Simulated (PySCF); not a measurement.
# What revPBE and PBE0 cost for C3H12OSi3

C3H12OSi3 (SMILES [SiH3]O[SiH2][SiH2]C1CC1) has 19 atoms, and is taken here as neutral and with spin multiplicity 1. An NMR calculation at the PBE0/pcSseg-1 level (200 basis functions) took 22 s in PySCF, on 1 thread of an AMD EPYC 9R14 (Zen 4).

Neighbour distances include: Si–Si 2.30 Å, Si–O 1.61 to 1.63 Å, Si–C 1.89 Å, C–C 1.49 to 1.50 Å. NMR calculations, computed with PySCF 2.14.0 (with in-house routines). Settings: pcSseg-1 (200 functions); density fitting. Each run used 1 thread of an AMD EPYC 9R14 (Zen 4).

| Method | Mean C shielding (ppm) | Mean H shielding (ppm) | HOMO–LUMO gap (eV) | Wall time | Notes |
| --- | --- | --- | --- | --- | --- |
| revPBE | 180.9 | 28.73 | 5.09 | 31 s |  |
| PBE0 | 186.5 | 28.78 | 7.06 | 22 s | also field gradients |

No ratio is drawn from the two times, since the runs differ in settings.

Each time is the wall time of a single run on a host shared with other jobs, which makes it rough. The results hold for the settings shown, and need not be converged.
